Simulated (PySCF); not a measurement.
# C2H11NOSi3: results and run times by method

C2H11NOSi3 (SMILES O=CN[SiH2]C([SiH3])[SiH3]) has 18 atoms, and is taken here as neutral and with spin multiplicity 1. An NMR calculation at the B3LYP/pcSseg-1 level (195 basis functions) needed 23 s in PySCF, on 1 thread of an Arm Neoverse V2. Every run below took under a minute.

Neighbour distances include: Si–N 1.78 Å, Si–C 1.87 to 1.89 Å, C–O 1.21 Å, C–N 1.36 Å. NMR calculations, run with PySCF 2.14.0 (with in-house routines). Settings: pcSseg-1 (195 functions); density fitting. Each run used 1 thread of an Arm Neoverse V2.

| Method | Mean C shielding (ppm) | Mean H shielding (ppm) | HOMO–LUMO gap (eV) | Wall time | Notes |
| --- | --- | --- | --- | --- | --- |
| B3LYP | 105.0 | 27.26 | 7.25 | 23 s |  |
| PBE0 | 110.1 | 27.03 | 7.79 | 23 s | continuum solvent, cyclohexane |

No cost ratio is given, since the runs differ in settings.

Times are wall-clock times, each measured once on a host shared with other jobs, which makes it rough. The results hold for the settings shown, and need not be converged.
